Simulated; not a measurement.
BSi2NH7F: results and run times by method

BSi2NH7F (SMILES B[SiH2][SiH](N)F) has 12 atoms, and is taken here as neutral and with spin multiplicity 1. A run at the CCSD(T)/def2-TZVPP level (275 basis functions) needed 3.7 min, on 4 threads of an Intel Xeon Platinum 8488C (Sapphire Rapids). Every run below took under five minutes.

Neighbour distances include: Si–Si 2.36 Å, Si–F 1.61 Å, Si–N 1.70 Å, B–Si 1.99 Å. Single points, run with an electronic-structure code. Each one ran with 4 threads of an Intel Xeon Platinum 8488C (Sapphire Rapids).

Method        Basis                       Energy (hartree)  Correlation energy (hartree)  HOMO–LUMO gap (eV)  Dipole (D)  Wall time  Notes
BLYP-D4       def2-TZVPP (275 functions)  −762.76118        –                             3.22                –           3.2 s
revPBE-D4     def2-TZVPP (275 functions)  −762.63729        –                             3.23                –           2.9 s
B97M-V        def2-TZVPP (275 functions)  −762.61639        –                             3.66                –           11 s
r²SCAN-D4     def2-TZVPP (275 functions)  −762.65460        –                             3.70                1.94        5.5 s      also forces
CAM-B3LYP-D4  def2-TZVPP (275 functions)  −762.75231        –                             7.63                –           6.0 s
HSE06-D4      def2-TZVPP (275 functions)  −762.33673        –                             4.48                –           5.5 s
PBE0-D4       def2-TZVPP (275 functions)  −762.35982        –                             5.25                –           5.5 s
B2PLYP        def2-TZVPP (275 functions)  −762.42854        –                             –                   –           10 s       13 frozen orbitals
MP2           def2-QZVPP (521 functions)  −761.58195        −0.87381                      –                   –           38 s       13 frozen orbitals
RPA@PBE       def2-TZVPP (275 functions)  −761.99876        −1.38641                      –                   –           10 s       13 frozen orbitals
CCSD(T)       def2-TZVPP (275 functions)  −761.57496        −0.89396                      –                   –           3.7 min    13 frozen orbitals

On like hardware and at like settings, B2PLYP/def2-TZVPP took about 3.2 times as long as BLYP-D4/def2-TZVPP, RPA@PBE/def2-TZVPP about 3.2 times and CCSD(T)/def2-TZVPP about 71 times. No ratio to BLYP-D4/def2-TZVPP is drawn for r²SCAN-D4/def2-TZVPP or MP2/def2-QZVPP, since the runs differ in settings.

The CCSD(T)/def2-TZVPP run was launched with:
    dft run in.yaml --threads 4 --pin off --events-out ev --progress --plain --max-ram 10444MiB

Times are wall-clock times, each measured once on a shared host, where other jobs can slow it. The times of the program are those of a development build of December 2026. Unless noted, its times include a search for a lower state from other starts. The results hold for the settings shown, and need not be converged.
